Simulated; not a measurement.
# The cost of calculations on C2H3SSi

C2H3SSi has 7 atoms, and is taken here with a charge of −1 and with spin multiplicity 1. A run at the CCSD(T)/def2-TZVPPD level (224 basis functions) took 1.8 min, on 2 threads of an Arm Neoverse V1. Every run below took under five minutes.

Neighbour distances include: Si–S 2.27 Å, Si–C 1.73 Å, C–C 1.32 Å, S–H 1.34 Å. Single points, run with an electronic-structure code. Settings: def2-TZVPPD (224 functions). Each run used 2 threads of an Arm Neoverse V1.
- PBE-D4: 3.6 s; energy −765.33050 hartree
- r²SCAN-D4: 7.5 s; energy −765.64105 hartree
- B3LYP-D4: 5.0 s; energy −765.79641 hartree
- PBE0-D4: 4.7 s; energy −765.38763 hartree, HOMO–LUMO gap 4.04 eV
- ωB97M-V: 18 s; energy −765.66509 hartree
- CCSD(T) (12 frozen orbitals): 1.8 min; energy −764.64818 hartree, correlation energy −0.69475 hartree

At the same numerical settings on the same kind of machine, r²SCAN-D4 took about 2.1 times as long as PBE-D4, ωB97M-V about 4.9 times and CCSD(T) about 29 times.

The CCSD(T) run was launched with `dft run in.yaml --threads 2 --pin off --events-out ev --progress --plain --max-ram 4352MiB`.

Times are wall-clock times, each measured once on a shared host, where other jobs can slow it. The program was a development build of December 2026, and later builds may differ in speed. Unless noted, its times include a search for a lower state from other starts. The results hold for the settings shown, and need not be converged.
